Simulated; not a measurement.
The cost of calculations on C5H3NO2

C5H3NO2 (SMILES N#CC1=COC(=O)C1) has 11 atoms, and is taken here as neutral and with spin multiplicity 1. A run at the CCSD(T)/def2-SVP level (127 basis functions) needed 37 s, on 2 threads of an Intel Xeon at 2.7 GHz. Every run below took under a minute.

Neighbour distances: C–O 1.19 to 1.41 Å, C–N 1.17 Å, C–C 1.35 to 1.52 Å, C–H 1.09 to 1.10 Å. Single points, run with an electronic-structure code. Each one ran with 2 threads of an Intel Xeon at 2.7 GHz.

Method   Basis                       Energy (hartree)  Correlation energy (hartree)  Wall time  Notes
MP2      def2-TZVPP (290 functions)  −396.80445        −1.41201                      17 s       8 frozen orbitals
CCSD(T)  def2-SVP (127 functions)    −396.15583        −1.22462                      37 s       8 frozen orbitals

No ratio is drawn from the two times, since the runs differ in settings.

Another geometry was used too. Neighbour distances: C–O 1.19 to 1.37 Å, C–N 1.15 Å, C–C 1.34 to 1.52 Å, C–H 1.07 to 1.09 Å. Single point, run with an electronic-structure code. Settings: def2-SVP (127 functions); no search from other starts. r²SCAN-D4 took 2.5 s on 2 threads of an Intel Xeon at 2.7 GHz. Result: energy −396.99620 hartree.

The CCSD(T)/def2-SVP run was launched with:
    dft run input.yaml --threads 2 --pin off --max-ram 4350MiB --events-out events.jsonl --progress --plain --runs-dir runs

Times are wall-clock times, each measured once on a shared host, where other jobs can slow it. The program was a development build of December 2026, and later builds may differ in speed. Unless noted, its times include a search for a lower state from other starts. The results hold for the settings shown, and need not be converged.
